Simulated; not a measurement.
Timings for GeSi2H8O: HF and r²SCAN

GeSi2H8O has 12 atoms, and is taken here as neutral and with spin multiplicity 1. A run at the r²SCAN-D4/def2-SVP level (122 basis functions) finished in 3.9 s, on 2 threads of an Intel Xeon Platinum 8259CL (Cascade Lake). Every run below took under ten seconds.

Neighbour distances: Si–O 1.64 to 1.65 Å, Ge–H 1.63 Å, Si–H 1.46 Å. No bond of normal length joins GeH2 and Si2H6O, which come within 2.42 Å. Single points, computed with an electronic-structure code. Each one ran with 2 threads of an Intel Xeon Platinum 8259CL (Cascade Lake).

Method     Basis                     Energy (hartree)  HOMO–LUMO gap (eV)  Wall time  Notes
r²SCAN-D4  def2-SVP (122 functions)  −2735.42200       3.34                3.9 s      no search from other starts
HF         STO-3G (49 functions)     −2701.41852       –                   0.61 s

No cost ratio is given, since the runs differ in settings.

The r²SCAN-D4/def2-SVP run was launched with:
    dft run input.yaml --threads 2 --pin off --max-ram 4350MiB --events-out events.jsonl --progress --plain --runs-dir runs

Each time is the wall time of a single run on a host shared with other jobs, which makes it rough. The times of the program are those of a development build of December 2026. Unless noted, its times include a search for a lower state from other starts. The results hold for the settings shown, and need not be converged.
